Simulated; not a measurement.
# InSi2H7O3: results and run times by method

InSi2H7O3 has 13 atoms, and is taken here as neutral and with spin multiplicity 1. A run at the r²SCAN-D4/def2-SVP level (139 basis functions) needed 4.2 s, on 2 threads of an Arm Neoverse V2.

Neighbour distances: In–O 2.07 Å, Si–O 1.59 to 1.67 Å, Si–H 1.46 to 1.47 Å, O–H 0.95 to 1.03 Å. No bond of normal length joins InHO and Si2H6O2, which come within 1.52 Å. Single points, computed with an electronic-structure code. Each run used 2 threads of an Arm Neoverse V2.
- r²SCAN-D4 (def2-SVP, 139 functions; no search from other starts; core potential): 4.2 s; energy −998.70049 hartree, HOMO–LUMO gap 4.67 eV
- HF (STO-3G, 67 functions): 0.79 s; energy −6479.69602 hartree

No cost ratio is given, since the runs differ in settings.

The r²SCAN-D4/def2-SVP run was launched with `dft run input.yaml --threads 2 --pin off --max-ram 6090MiB --events-out events.jsonl --progress --plain --runs-dir runs`.

Each time is the wall time of a single run on a host shared with other jobs, which makes it rough. The program was a development build of December 2026, and later builds may differ in speed. Unless noted, its times include a search for a lower state from other starts. Results belong to these settings; their convergence is not shown here.
